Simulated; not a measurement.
# What HF and r²SCAN cost for BSiNH4F

BSiNH4F (SMILES B[N][SiH2]F) has 8 atoms, and is taken here as neutral and with spin multiplicity 2. A run at the r²SCAN-D4/def2-SVP level (80 basis functions) needed 4.5 s, on 1 thread of an Arm Neoverse V1. Every run below took under ten seconds.

Neighbour distances include: Si–F 1.61 Å, Si–N 1.68 Å, B–N 1.32 Å, Si–H 1.46 Å. Single points, computed with an electronic-structure code. Settings: unrestricted. Each one ran with 1 thread of an Arm Neoverse V1.
- r²SCAN-D4 (def2-SVP, 80 functions; no search from other starts): 4.5 s; energy −471.03127 hartree
- HF (STO-3G, 28 functions): 0.20 s; energy −464.11354 hartree

No ratio is drawn from the two times, since the runs differ in settings.

The r²SCAN-D4/def2-SVP run was launched with `dft run input.yaml --threads 1 --pin off --max-ram 2610MiB --events-out events.jsonl --progress --plain --runs-dir runs`.

Each time is the wall time of a single run on a host shared with other jobs, which makes it rough. The times of the program are those of a development build of December 2026. Unless noted, its times include a search for a lower state from other starts. Results belong to these settings; their convergence is not shown here.
